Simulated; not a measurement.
# C6H4O3 at 3 levels of theory: results, times and hardware

C6H4O3 (SMILES O=Cc1cocc1C=O) has 13 atoms, and is taken here as neutral and with spin multiplicity 1. A run at the CCSD(T)/def2-SVP level (146 basis functions) needed 2.5 min, on 2 threads of an Arm Neoverse N1. Every run below took under five minutes.

Neighbour distances: C–O 1.21 to 1.35 Å, C–C 1.37 to 1.48 Å, C–H 1.09 to 1.12 Å. Single points, run with an electronic-structure code. Each one ran with 2 threads of an Arm Neoverse N1.

| Method | Basis | Energy (hartree) | Correlation energy (hartree) | Wall time | Notes |
| --- | --- | --- | --- | --- | --- |
| MP2 | def2-TZVPP (335 functions) | −455.86860 | −1.61156 | 38 s | 9 frozen orbitals |
| CCSD(T) | def2-SVP (146 functions) | −455.12256 | −1.39194 | 2.5 min | 9 frozen orbitals |

No cost ratio is given, since the runs differ in settings.

Another geometry was used too. Neighbour distances: C–O 1.20 to 1.34 Å, C–C 1.37 to 1.46 Å, C–H 1.07 to 1.11 Å. Single point, computed with an electronic-structure code. Settings: def2-SVP (146 functions); no search from other starts. r²SCAN-D4 took 5.1 s on 2 threads of an Arm Neoverse N1. Result: energy −456.09082 hartree, HOMO–LUMO gap 3.15 eV.

The CCSD(T)/def2-SVP run was launched with `dft run input.yaml --threads 2 --pin off --max-ram 5220MiB --events-out events.jsonl --progress --plain --runs-dir runs`.

Each time is the wall time of a single run on a shared host, where other jobs can slow it. The program was a development build of December 2026, and later builds may differ in speed. Unless noted, its times include a search for a lower state from other starts. The results hold for the settings shown, and need not be converged.
